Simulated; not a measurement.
# Tl3Sb2Br3: results and run times by method

The system is a crystal of composition Tl3Sb2Br3. A run at the r²SCAN level (8 atoms, 6×6×6 k mesh) needed 2.5 min, on 1 thread of an Arm Neoverse N1.

Starting cell: 8 atoms, space group P4/mmm, edges of 7.179, 7.179 and 5.670 Å, angles of 90°, 36.53 Å³ per atom. Relaxation of cell and atoms, computed with an electronic-structure code. Settings: plane waves to 420 eV with PAW; a 2×2×2 k mesh; no spin polarisation. PBE took 72 s on 1 thread of an Arm Neoverse N1. Result: relaxed volume 34.61 Å³/atom, no gap.

Another cell: 8 atoms, space group P4/mmm, edges of 6.599, 6.599 and 6.374 Å, angles of 90°, 34.70 Å³ per atom. Single point with forces and stress, computed with an electronic-structure code. Settings: plane waves to 500 eV with PAW; a 6×6×6 k mesh; no spin polarisation. r²SCAN took 2.5 min on 1 thread of an Arm Neoverse N1. Result: no gap, pressure −0.8 GPa.

The r²SCAN run was launched with `dft run input.yaml --threads 1 --pin off --max-ram 2560MiB --backend cpu --events-out ev --progress --plain --runs-dir out`.

Times are wall-clock times, each measured once on a shared host, where other jobs can slow it. The times of the program are those of a development build of December 2026. The 2×2×2 mesh is coarse, and a denser one would cost more. The results hold for the settings shown, and need not be converged.
